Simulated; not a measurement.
# CH3AlOS at 6 levels of theory: results, times and hardware

CH3AlOS has 7 atoms, and is taken here as neutral and with spin multiplicity 1. A run at the CCSD(T)/def2-TZVPP level (188 basis functions) finished in 15 s, on 2 threads of an Intel Xeon 6975P-C (Granite Rapids).

Neighbour distances include: Al–S 2.49 Å, S–O 1.66 Å, C–S 1.72 Å, Al–C 2.08 Å. Single points, computed with an electronic-structure code. Settings: def2-TZVPP (188 functions). Hardware for each run: 2 threads of an Intel Xeon 6975P-C (Granite Rapids).

| Method | Energy (hartree) | Correlation energy (hartree) | HOMO–LUMO gap (eV) | Wall time | Notes |
| --- | --- | --- | --- | --- | --- |
| PBE-D4 | −755.35175 | – | – | 1.0 s |  |
| r²SCAN-D4 | −755.65981 | – | – | 1.9 s |  |
| B3LYP-D4 | −755.82546 | – | – | 1.4 s |  |
| PBE0-D4 | −755.40121 | – | 4.37 | 1.4 s |  |
| ωB97M-V | −755.70068 | – | – | 3.8 s |  |
| CCSD(T) | −754.64747 | −0.71939 | – | 15 s | 12 frozen orbitals |

With matching settings and hardware, r²SCAN-D4 took about 1.9 times as long as PBE-D4, ωB97M-V about 3.8 times and CCSD(T) about 15 times.

The CCSD(T) run was launched with `dft run in.yaml --threads 2 --pin off --events-out ev --progress --plain --max-ram 4352MiB`.

Each time is the wall time of a single run on a host shared with other jobs, which makes it rough. The program was a development build of December 2026, and later builds may differ in speed. Unless noted, its times include a search for a lower state from other starts. Results belong to these settings; their convergence is not shown here.
